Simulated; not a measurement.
# What LDA and CCSD(T) cost for C2H2AlClS

C2H2AlClS has 7 atoms, and is taken here as neutral and with spin multiplicity 1. A run at the CCSD(T)/def2-TZVPP level (216 basis functions) took 38 s, on 2 threads of an Intel Xeon 6975P-C (Granite Rapids).

Neighbour distances include: Al–Cl 2.06 Å, Al–S 2.12 Å, C–S 1.87 Å, Al–C 1.86 Å. Single points, run with an electronic-structure code. Each run used 2 threads of an Intel Xeon 6975P-C (Granite Rapids).

| Method | Basis | Energy (hartree) | Correlation energy (hartree) | HOMO–LUMO gap (eV) | Dipole (D) | Wall time | Notes |
| --- | --- | --- | --- | --- | --- | --- | --- |
| LDA | def2-TZVPP (216 functions) | −1173.73068 | – | 3.16 | – | 1.7 s |  |
| BLYP-D4 | def2-TZVPP (216 functions) | −1178.33293 | – | 3.15 | – | 1.9 s |  |
| B97M-V | def2-TZVPP (216 functions) | −1178.07529 | – | 3.69 | – | 7.5 s |  |
| r²SCAN-D4 | def2-TZVPP (216 functions) | −1178.22183 | – | 3.75 | 1.41 | 4.9 s | also forces |
| HSE06-D4 | def2-TZVPP (216 functions) | −1177.82889 | – | 4.32 | – | 3.3 s |  |
| PBE0-D4 | def2-TZVPP (216 functions) | −1177.85420 | – | 5.08 | – | 2.9 s |  |
| r²SCANh-D4 | def2-TZVPP (216 functions) | −1178.21171 | – | 4.41 | – | 4.9 s |  |
| PBE-QIDH | def2-TZVPP (216 functions) | −1177.57491 | – | – | – | 4.6 s | 17 frozen orbitals |
| MP2 | def2-QZVPP (384 functions) | −1176.78792 | −0.80010 | – | – | 16 s | 17 frozen orbitals |
| RPA@PBE | def2-TZVPP (216 functions) | −1177.11045 | −1.21417 | – | – | 3.7 s | 17 frozen orbitals |
| CCSD(T) | def2-TZVPP (216 functions) | −1176.77506 | −0.82064 | – | – | 38 s | 17 frozen orbitals |

On like hardware and at like settings, PBE-QIDH/def2-TZVPP took about 2.7 times as long as LDA/def2-TZVPP, RPA@PBE/def2-TZVPP about 2.2 times and CCSD(T)/def2-TZVPP about 23 times. No ratio to LDA/def2-TZVPP is drawn for r²SCAN-D4/def2-TZVPP or MP2/def2-QZVPP, since the runs differ in settings.

The CCSD(T)/def2-TZVPP run was launched with `dft run in.yaml --threads 2 --pin off --events-out ev --progress --plain --max-ram 4352MiB`.

Each time is the wall time of a single run on a shared host, where other jobs can slow it. The times of the program are those of a development build of December 2026. Unless noted, its times include a search for a lower state from other starts. The results hold for the settings shown, and need not be converged.
